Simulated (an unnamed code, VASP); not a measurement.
# Timings for Lu2Ir2O7: r²SCAN

The system is a periodic cell of composition Lu2Ir2O7. A relaxation of cell and atoms at the r²SCAN level (22 atoms, 4×4×4 k mesh) finished in 3.3 min in the unnamed code, on 8 threads of an Arm Neoverse V2, building on an earlier run.

Starting cell: 22 atoms, space group Fd-3m, edges of 7.118 Å, angles of 60°, 11.59 Å³ per atom. Relaxation of cell and atoms, run with the unnamed code. Further output: populations. Settings: plane waves to 500 eV with PAW; a 4×4×4 k mesh; spin-polarised; started from an earlier run. r²SCAN took 3.3 min on 8 threads of an Arm Neoverse V2. Result: relaxed volume 11.57 Å³/atom, no gap.

Another cell: 22 atoms, space group Fd-3m, edges of 7.189 Å, angles of 60°, 11.94 Å³ per atom. Single point with forces, stress and populations, run with VASP 6.6.1. Settings: plane waves to 520 eV with PAW (Ir, Lu, O); a 4×4×4 k mesh; spin-polarised; PBE+U (U = 2 eV on Ir). Result: no gap, pressure 0.1 GPa, largest force 0.014 eV/Å, net moment 4.00 μB.

The r²SCAN run was launched with `dft run input.yaml --threads 8 --pin off --max-ram 22528MiB --backend cpu --events-out ev --progress --plain --runs-dir out`.

Each time is the wall time of a single run on a shared host, where other jobs can slow it. The times of the unnamed code are those of a development build of December 2026. With spin, its times can include a search for a lower state. Results belong to these settings; their convergence is not shown here.
